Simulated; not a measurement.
# PdSn3 at 2 levels of theory: results, times and hardware

The system is a crystal of composition PdSn3. A relaxation of cell and atoms at the r²SCAN level (4 atoms, 10×10×10 k mesh) finished in 64 s, on 1 thread of a virtual AMD Turin (Zen 5). Every run below took under five minutes.

Starting cell: 4 atoms, space group Pm-3m, edges of 4.500 Å, angles of 90°, 22.78 Å³ per atom. Relaxations of cell and atoms, run with an electronic-structure code. Settings: a 10×10×10 k mesh; no spin polarisation.

| Method | Basis | Relaxed volume (Å³/atom) | Gap (eV) | Wall time | Hardware |
| --- | --- | --- | --- | --- | --- |
| PBE | PAW, 420 eV | 23.60 | none | 54 s | 1 thread, Arm Neoverse V1 |
| r²SCAN | PAW, 500 eV | 22.90 | none | 64 s | 1 thread, virtual AMD Turin (Zen 5) |

No ratio is drawn from the two times, since the runs differ in hardware and settings.

The r²SCAN run was launched with `dft run input.yaml --threads 1 --pin off --max-ram 3072MiB --backend cpu --events-out ev --progress --plain --runs-dir out`.

Each time is the wall time of a single run on a shared host, where other jobs can slow it. The program was a development build of December 2026, and later builds may differ in speed. Results belong to these settings; their convergence is not shown here.
